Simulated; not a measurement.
# Timings for CH4GeZn: r²SCAN, CCSD(T) and more

CH4GeZn (SMILES [ZnH][CH2][GeH]) has 7 atoms, and is taken here as neutral and with spin multiplicity 1. A run at the CCSD(T)/def2-TZVP level (151 basis functions) finished in 58 s, on 2 threads of an Arm Neoverse V2.

Neighbour distances include: Ge–C 1.97 Å, Zn–C 2.02 Å, Ge–H 1.64 Å, Zn–H 1.54 Å. Single points, computed with an electronic-structure code. Each run used 2 threads of an Arm Neoverse V2.

| Method | Basis | Energy (hartree) | Wall time | Notes |
| --- | --- | --- | --- | --- |
| r²SCAN-D4 | def2-SVP (97 functions) | −3896.25609 | 1.6 s | no search from other starts |
| HF | STO-3G (45 functions) | −3848.57155 | 1.6 s |  |

No cost ratio is given, since the runs differ in settings.

Another geometry was used too. Neighbour distances include: Ge–C 1.97 Å, Zn–C 1.93 Å, Ge–H 1.62 Å, Zn–H 1.54 Å. Single point, computed with an electronic-structure code. Settings: def2-TZVP (151 functions). CCSD(T) (15 frozen orbitals) took 58 s on 2 threads of an Arm Neoverse V2. Result: energy −3894.37347 hartree, correlation energy −1.05687 hartree.

The CCSD(T)/def2-TZVP run was launched with `dft run input.yaml --threads 2 --pin off --max-ram 4350MiB --events-out events.jsonl --progress --plain --runs-dir runs`.

Times are wall-clock times, each measured once on a shared host, where other jobs can slow it. The times of the program are those of a development build of December 2026. Unless noted, its times include a search for a lower state from other starts. The results hold for the settings shown, and need not be converged.
